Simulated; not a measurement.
LiSi2H2O at 2 levels of theory: results, times and hardware

LiSi2H2O has 6 atoms, and is taken here with a charge of +1 and with spin multiplicity 1. A run at the PBE0-D4/def2-TZVP level (131 basis functions) took 3.7 s, on 1 thread of an Arm Neoverse V2. Every run below took under ten seconds.

Neighbour distances: Si–Si 2.10 Å, Si–O 1.63 Å, Si–H 1.66 to 1.73 Å, O–H 0.96 Å. No bond of normal length joins Si2H2O and Li, which come within 3.64 Å. Single point with forces, computed with an electronic-structure code. Settings: def2-TZVP (131 functions). PBE0-D4 took 3.7 s on 1 thread of an Arm Neoverse V2. Result: energy −662.36985 hartree.

Another geometry was used too. Neighbour distances: Si–Si 2.09 Å, Si–O 1.61 Å, Si–H 1.67 to 1.71 Å, O–H 0.94 Å. No bond of normal length joins Si2H2O and Li, which come within 3.00 Å. Single point with forces, run with an electronic-structure code. Settings: def2-TZVP (131 functions). HF took 6.2 s on 1 thread of an Arm Neoverse N1. Result: energy −661.12376 hartree.

The PBE0-D4 run was launched with:
    dft run input.yaml --threads 1 --pin off --max-ram 2560MiB --backend cpu --events-out ev --progress --plain --runs-dir out

Each time is the wall time of a single run on a host shared with other jobs, which makes it rough. The program was a development build of December 2026, and later builds may differ in speed. Unless noted, its times include a search for a lower state from other starts. The results hold for the settings shown, and need not be converged.
